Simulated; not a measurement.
RbLa3Ge3 at 2 levels of theory: results, times and hardware

The system is a crystal of composition RbLa3Ge3. A run at the r²SCAN level (7 atoms, 6×6×6 k mesh) needed 98 s, on 1 thread of an Intel Xeon Platinum 8259CL (Cascade Lake). Every run below took under five minutes.

Starting cell: 7 atoms, space group R-3m, edges of 6.678 Å, angles of 64.1°, 32.80 Å³ per atom. Relaxation of cell and atoms, computed with an electronic-structure code. Settings: plane waves to 420 eV with PAW; a 3×3×3 k mesh; no spin polarisation. PBE took 83 s on 1 thread of an Intel Xeon Platinum 8259CL (Cascade Lake). Result: relaxed volume 30.26 Å³/atom, no gap.

Another cell: 7 atoms, space group R-3m, edges of 6.688 Å, angles of 110.8°, 31.24 Å³ per atom. Single point with forces and stress, computed with an electronic-structure code. Settings: plane waves to 500 eV with PAW; a 6×6×6 k mesh; no spin polarisation. r²SCAN took 98 s on 1 thread of an Intel Xeon Platinum 8259CL (Cascade Lake). Result: no gap, pressure −0.2 GPa.

The r²SCAN run was launched with:
    dft run input.yaml --threads 1 --pin off --max-ram 2560MiB --backend cpu --events-out ev --progress --plain --runs-dir out

Each time is the wall time of a single run on a host shared with other jobs, which makes it rough. The program was a development build of December 2026, and later builds may differ in speed. Results belong to these settings; their convergence is not shown here.
